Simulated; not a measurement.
# Ca15F32 at 2 levels of theory: results, times and hardware

The system is a supercell of composition Ca15F32 with a charge of −2 per cell. A run at the r²SCAN level (47 atoms, 3×3×3 k mesh) needed 2.8 min, on 4 threads of an Arm Neoverse V1. Every run below took under five minutes.

Starting cell: 47 atoms, edges of 9.547 Å, angles of 109.5°, 14.25 Å³ per atom. Relaxation of the atoms, run with an electronic-structure code. Further output: populations. Settings: plane waves to 420 eV with PAW; a 2×2×2 shifted k mesh; spin-polarised. PBE took 32 s on 4 threads of an Intel Xeon Platinum 8375C (Ice Lake). Result: gap 7.43 eV.

Another structure of this composition: 47 atoms, edges of 9.836 Å, angles of 105.9°, 137.5° and 89.4°, 12.57 Å³ per atom. Single point with forces, stress, populations and field gradients, computed with an electronic-structure code. Settings: plane waves to 500 eV with PAW; a 3×3×3 k mesh; no spin polarisation. r²SCAN took 2.8 min on 4 threads of an Arm Neoverse V1. Result: gap 8.33 eV, largest force 0.097 eV/Å.

The r²SCAN run was launched with `dft run input.yaml --threads 4 --pin off --max-ram 8192MiB --backend cpu --events-out ev --progress --plain --runs-dir out`.

Each time is the wall time of a single run on a host shared with other jobs, which makes it rough. The program was a development build of December 2026, and later builds may differ in speed. With spin, its times can include a search for a lower state. Gaps lie between the cell's highest filled and lowest empty level on the k mesh. Some runs may not have reached the lowest state. Results belong to these settings; their convergence is not shown here.
